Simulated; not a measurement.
# PrH3 at 2 levels of theory: results, times and hardware

The system is a crystal of composition PrH3. A run at the r²SCAN level (4 atoms, 10×10×10 k mesh) needed 97 s, on 2 threads of an Arm Neoverse V2.

Cell: 4 atoms, space group Fm-3m, edges of 3.813 Å, angles of 60°, 9.80 Å³ per atom. Single points with forces and stress, run with an electronic-structure code. Settings: a 10×10×10 k mesh. Each run used 2 threads of an Arm Neoverse V2.
- PBE (plane waves to 420 eV with PAW; no spin polarisation): 0.94 s; no gap, pressure −2.1 GPa
- r²SCAN (plane waves to 500 eV with PAW; spin-polarised; also populations and fields on a grid): 97 s; no gap, pressure 0.8 GPa, net moment 2.03 μB

No ratio is drawn from the two times, since the runs differ in settings.

The r²SCAN run was launched with `dft run input.yaml --threads 2 --pin off --max-ram 2662MiB --backend cpu --events-out ev --progress --plain --runs-dir out`.

Times are wall-clock times, each measured once on a shared host, where other jobs can slow it. The program was a development build of December 2026, and later builds may differ in speed. With spin, its times can include a search for a lower state. Some runs may not have reached the lowest state. The results hold for the settings shown, and need not be converged.
